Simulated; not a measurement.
# Timings for Fe3: PBE, CCSD(T) and more

Fe3 has 3 atoms, and is taken here as neutral and with spin multiplicity 5, which need not be its ground state. A run at the CCSD(T)/def2-SVP level (93 basis functions) took 3.4 min, on 2 threads of an Arm Neoverse V2, building on an earlier run. Every run below took under five minutes.

Neighbour distances: Fe–Fe 2.13 to 2.41 Å. Single points, computed with an electronic-structure code. Settings: unrestricted; no search from other starts.

| Method | Basis | Energy (hartree) | Correlation energy (hartree) | Wall time | Hardware | Notes |
| --- | --- | --- | --- | --- | --- | --- |
| PBE-D4 | def2-TZVP (135 functions) | −3790.40851 | – | 17 s | 2 threads, Arm Neoverse V2 | started from an earlier run |
| B97M-V | def2-TZVP (135 functions) | −3790.21023 | – | 99 s | 4 threads, Arm Neoverse V2 | started from an earlier run |
| r²SCAN-D4 | def2-TZVP (135 functions) | −3791.02198 | – | 91 s | 2 threads, Arm Neoverse V2 | started from an earlier run |
| HF | STO-3G (54 functions) | −3746.67081 | – | 6.0 s | 2 threads, Arm Neoverse V2 |  |
| PBE0-D4 | def2-TZVP (135 functions) | −3790.37136 | – | 55 s | 2 threads, Arm Neoverse V2 | started from an earlier run |
| ωB97X-V | def2-TZVP (135 functions) | −3790.55514 | – | 1.8 min | 4 threads, Arm Neoverse V2 | started from an earlier run |
| MP2 | def2-TZVP (135 functions) | −3788.44698 | −1.34779 | 26 s | 4 threads, Arm Neoverse V2 | 15 frozen orbitals; started from an earlier run |
| RPA@PBE | def2-TZVP (135 functions) | −3789.00786 | −2.43770 | 7.5 s | 4 threads, Arm Neoverse V2 | 15 frozen orbitals; started from an earlier run |
| CCSD(T) | def2-SVP (93 functions) | −3787.51300 | −0.92401 | 3.4 min | 2 threads, Arm Neoverse V2 | 15 frozen orbitals; started from an earlier run |

No ratio to PBE-D4/def2-TZVP is drawn for the higher levels, because of different hardware or settings or a start from an earlier run. ⟨S²⟩ of the unrestricted determinant reaches 14.64, against 6.00 for a pure spin state. The T1 diagnostic reaches 0.065, so coupled cluster is less dependable here than usual.

The CCSD(T)/def2-SVP run was launched with `dft run in.yaml --threads 2 --pin off --events-out ev --progress --plain --max-ram 4352MiB`.

Each time is the wall time of a single run on a shared host, where other jobs can slow it. The program was a development build of December 2026, and later builds may differ in speed. The results hold for the settings shown, and need not be converged.
